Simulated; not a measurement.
# What PBE and CCSDT(Q) cost for As2H2

As2H2 has 4 atoms, and is taken here with a charge of +1 and with spin multiplicity 4, which need not be its ground state. A run at the CCSDT(Q)/cc-pVDZ level (64 basis functions) took 62 s, on 1 thread of an Intel Xeon at 2.5 GHz. Every run below took under five minutes.

Neighbour distances: As–As 2.42 Å, As–H 1.53 Å. Single points, run with an electronic-structure code. Settings: cc-pVDZ (64 functions); unrestricted. Each run used 1 thread of an Intel Xeon at 2.5 GHz.

| Method | Energy (hartree) | Correlation energy (hartree) | Wall time | Notes |
| --- | --- | --- | --- | --- |
| LDA | −4465.89685 | – | 3.8 s |  |
| PBE | −4471.83657 | – | 6.5 s |  |
| B97M-V | −4471.67774 | – | 18 s |  |
| r²SCAN | −4472.48821 | – | 11 s |  |
| HF | −4469.18963 | – | 14 s |  |
| B3LYP | −4472.59453 | – | 8.0 s |  |
| PBE0 | −4471.96851 | – | 8.5 s |  |
| ωB97M-V | −4472.25620 | – | 30 s |  |
| B2PLYP | −4471.67006 | – | 9.5 s | 28 frozen orbitals |
| RPA@PBE | −4469.47654 | −0.31914 | 7.0 s | 28 frozen orbitals |
| CCSD(T) | −4469.38872 | −0.19909 | 17 s | 28 frozen orbitals |
| CCSDT(Q) | −4469.39012 | −0.20049 | 62 s | 28 frozen orbitals |

No ratio to PBE is drawn for the higher levels, because of searches for a lower state. CCSDT(Q) lies 1.40 millihartree below CCSD(T). A busy host probably lengthened the run of HF.

The CCSDT(Q) run was launched with `dft run in.yaml --threads 1 --pin off --events-out ev --progress --plain --max-ram 2393MiB`.

Each time is the wall time of a single run on a shared host, where other jobs can slow it. The program was a development build of December 2026, and later builds may differ in speed. Unless noted, its times include a search for a lower state from other starts. The results hold for the settings shown, and need not be converged.
